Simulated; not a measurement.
# Sr2Pd2Al: results and run times by method

The system is a crystal of composition Sr2Pd2Al. A run at the r²SCAN level (5 atoms, 12×12×4 k mesh) finished in 20 s, on 1 thread of an Intel Xeon 6975P-C (Granite Rapids). Every run below took under a minute.

Cell: 5 atoms, space group P-3m1, edges of 4.378, 4.378 and 9.027 Å, angles of 90°, 90° and 120°, 29.97 Å³ per atom. Single points with forces and stress, computed with an electronic-structure code. Settings: a 12×12×4 k mesh; no spin polarisation. Hardware for each run: 1 thread of an Intel Xeon 6975P-C (Granite Rapids).

| Method | Basis | Gap (eV) | Pressure (GPa) | Largest force (eV/Å) | Wall time | Notes |
| --- | --- | --- | --- | --- | --- | --- |
| PBE | PAW, 420 eV | none | 0.0 | 0.000 | 59 s | also bands on a path, DOS, Bader charges and populations |
| r²SCAN | PAW, 500 eV | none | −0.9 | 0.168 | 20 s |  |

No cost ratio is given, since the runs differ in settings.

The r²SCAN run was launched with `dft run input.yaml --threads 1 --pin off --max-ram 2560MiB --backend cpu --events-out ev --progress --plain --runs-dir out`.

Times are wall-clock times, each measured once on a host shared with other jobs, which makes it rough. The times of the program are those of a development build of December 2026. The results hold for the settings shown, and need not be converged.
